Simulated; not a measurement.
# How long does PBE0 take for Ga2S3?

The system is a crystal of composition Ga2S3. A run at the PBE0 level (10 atoms, 4×4×2 k mesh) took 1.8 min, on 4 threads of an Intel Xeon Platinum 8488C (Sapphire Rapids). Every run below took under five minutes.

Starting cell: 10 atoms, space group Cc, edges of 6.590, 6.590 and 7.126 Å, angles of 116.6°, 116.6° and 59.6°, 22.85 Å³ per atom. Relaxations of cell and atoms, computed with an electronic-structure code. Settings: a 6×6×6 k mesh; no spin polarisation. Each one ran with 8 threads of an Intel Xeon at 2.7 GHz.

| Method | Basis | Relaxed volume (Å³/atom) | Gap (eV) | Wall time |
| --- | --- | --- | --- | --- |
| PBE-D3(BJ) | PAW, 420 eV | 21.36 | 1.78 | 1.7 min |
| PBEsol | PAW, 420 eV | 21.34 | 1.76 | 1.8 min |
| r²SCAN | PAW, 500 eV | 21.97 | 2.33 | 2.9 min |

No ratio to PBE-D3(BJ) is drawn for r²SCAN, since the runs differ in settings.

Another cell: 10 atoms, space group Cc, edges of 6.488, 6.488 and 7.060 Å, angles of 116.6°, 116.6° and 59.7°, 21.97 Å³ per atom. Single point with forces, stress, DOS, Bader charges, populations and fields on a grid, computed with an electronic-structure code. Settings: plane waves to 420 eV with PAW (an earlier set); a 4×4×2 k mesh; no spin polarisation. PBE0 took 1.8 min on 4 threads of an Intel Xeon Platinum 8488C (Sapphire Rapids). Result: gap 3.65 eV, pressure 0.3 GPa, largest force 0.041 eV/Å.

The PBE0 run was launched with `dft run input.yaml --threads 4 --pin off --max-ram 10240MiB --backend cpu --events-out ev --progress --plain --runs-dir out`.

Times are wall-clock times, each measured once on a shared host, where other jobs can slow it. The times of the program are those of a development build of December 2026. Gaps are read on the k mesh, which can miss the band edges. Results belong to these settings; their convergence is not shown here.
